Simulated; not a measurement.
# How long does CCSD(T) take for Li5?

Li5 has 5 atoms, and is taken here as neutral and with spin multiplicity 2. A run at the CCSD(T)/def2-TZVPP level (95 basis functions) took 5.5 s, on 4 threads of an Intel Xeon Platinum 8488C (Sapphire Rapids), building on an earlier run.

Neighbour distances: Li–Li 2.92 to 3.10 Å. Single points, computed with an electronic-structure code. Settings: unrestricted; no search from other starts; started from an earlier run. Hardware for each run: 4 threads of an Intel Xeon Platinum 8488C (Sapphire Rapids).
- PBE (def2-TZVP, 70 functions; also forces): 0.60 s; energy −37.43608 hartree, dipole 0.02 D
- r²SCAN (def2-TZVP, 70 functions): 1.7 s; energy −37.51947 hartree
- LC-ωPBE (def2-TZVP, 70 functions): 1.6 s; energy −37.47622 hartree
- PBE0 (def2-TZVP, 70 functions): 0.75 s; energy −37.45760 hartree
- ωB97X-V (def2-TZVP, 70 functions): 2.8 s; energy −37.51419 hartree
- CCSD(T) (def2-TZVPP, 95 functions; no frozen orbitals): 5.5 s; energy −37.46913 hartree, correlation energy −0.24702 hartree

No ratio to PBE/def2-TZVP is drawn for the higher levels, since the runs differ in settings. ⟨S²⟩ of the unrestricted determinant reaches 1.53, against 0.75 for a pure spin state. The T1 diagnostic reaches 0.086, so coupled cluster is less dependable here than usual.

The CCSD(T)/def2-TZVPP run was launched with `dft run in.yaml --threads 4 --pin off --events-out ev --progress --plain --max-ram 3916MiB`.

Times are wall-clock times, each measured once on a host shared with other jobs, which makes it rough. The times of the program are those of a development build of December 2026. Results belong to these settings; their convergence is not shown here.
